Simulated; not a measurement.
# How long does r²SCAN take for KSiHS?

KSiHS has 4 atoms, and is taken here as neutral and with spin multiplicity 1. A run at the r²SCAN-D4/def2-SVP level (65 basis functions) needed 1.8 s, on 1 thread of an Intel Xeon 6975P-C (Granite Rapids). Every run below took under ten seconds.

Neighbour distances: K–S 3.11 Å, K–Si 3.18 Å, Si–S 1.99 Å, K–H 1.80 Å. Single points, computed with an electronic-structure code. Each one ran with 1 thread of an Intel Xeon 6975P-C (Granite Rapids).

| Method | Basis | Energy (hartree) | Wall time | Notes |
| --- | --- | --- | --- | --- |
| r²SCAN-D4 | def2-SVP (65 functions) | −1287.75541 | 1.8 s | no search from other starts |
| HF | STO-3G (32 functions) | −1272.32318 | 0.14 s |  |

No cost ratio is given, since the runs differ in settings.

The r²SCAN-D4/def2-SVP run was launched with `dft run input.yaml --threads 1 --pin off --max-ram 2610MiB --events-out events.jsonl --progress --plain --runs-dir runs`.

Times are wall-clock times, each measured once on a shared host, where other jobs can slow it. The times of the program are those of a development build of December 2026. Unless noted, its times include a search for a lower state from other starts. Results belong to these settings; their convergence is not shown here.
